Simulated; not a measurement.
# The cost of calculations on LiHBrCl

LiHBrCl has 4 atoms, and is taken here as neutral and with spin multiplicity 1. A run at the CCSD(T)/aug-cc-pVDZ level (95 basis functions) needed 8.7 s, on 1 thread of an Intel Xeon at 2.7 GHz. Every run below took under a minute.

Neighbour distances: Li–Br 2.22 Å, Li–Cl 2.22 Å, Cl–H 1.26 Å. Single points, computed with an electronic-structure code. Settings: aug-cc-pVDZ (95 functions). Each run used 1 thread of an Intel Xeon at 2.7 GHz.

| Method | Energy (hartree) | Correlation energy (hartree) | Wall time | Notes |
| --- | --- | --- | --- | --- |
| PBE-D4 | −3041.93129 | – | 1.7 s |  |
| SVWN5 | −3037.34677 | – | 0.93 s |  |
| B97M-V | −3041.97642 | – | 6.6 s |  |
| HF | −3040.01296 | – | 1.7 s |  |
| B3LYP-D4 | −3042.59199 | – | 4.2 s |  |
| ωB97M-V | −3042.35844 | – | 18 s |  |
| ωB97X-V | −3042.22546 | – | 9.6 s |  |
| B2PLYP | −3041.95489 | – | 4.8 s | 14 frozen orbitals |
| MP2 | −3040.32688 | −0.31393 | 2.1 s | 14 frozen orbitals |
| RPA@PBE | −3040.50269 | −0.50682 | 4.2 s | 14 frozen orbitals |
| CCSD(T) | −3040.36063 | −0.34767 | 8.7 s | 14 frozen orbitals |

At the same numerical settings on the same kind of machine, B2PLYP took about 2.8 times as long as PBE-D4, MP2 about 1.2 times and RPA@PBE about 2.4 times. No ratio to PBE-D4 is drawn for CCSD(T), since the runs differ in settings. MP2 gives 90 % of the correlation energy of CCSD(T).

The CCSD(T) run was launched with `dft run run.yaml --threads 1 --pin off --max-ram 2610MiB --events-out events.jsonl --progress --plain --runs-dir runs`.

Times are wall-clock times, each measured once on a shared host, where other jobs can slow it. The program was a development build of December 2026, and later builds may differ in speed. Unless noted, its times include a search for a lower state from other starts. The results hold for the settings shown, and need not be converged.
